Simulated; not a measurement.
# What HF and r²SCAN cost for BSi2H3O2

BSi2H3O2 (SMILES [O+]#[B-][O+]=[Si-][SiH3]) has 8 atoms, and is taken here as neutral and with spin multiplicity 1. A run at the r²SCAN-D4/def2-SVP level (93 basis functions) took 1.5 s, on 1 thread of an Intel Xeon 6975P-C (Granite Rapids). Every run below took under ten seconds.

Neighbour distances: Si–Si 2.30 Å, Si–O 1.64 Å, B–O 1.20 to 1.28 Å, Si–H 1.47 to 1.48 Å. Single points, run with an electronic-structure code. Each run used 1 thread of an Intel Xeon 6975P-C (Granite Rapids).
- r²SCAN-D4 (def2-SVP, 93 functions; no search from other starts): 1.5 s; energy −755.67914 hartree, HOMO–LUMO gap 1.84 eV
- HF (STO-3G, 36 functions): 0.18 s; energy −745.07766 hartree

No cost ratio is given, since the runs differ in settings.

The r²SCAN-D4/def2-SVP run was launched with `dft run input.yaml --threads 1 --pin off --max-ram 2610MiB --events-out events.jsonl --progress --plain --runs-dir runs`.

Each time is the wall time of a single run on a shared host, where other jobs can slow it. The times of the program are those of a development build of December 2026. Unless noted, its times include a search for a lower state from other starts. Results belong to these settings; their convergence is not shown here.
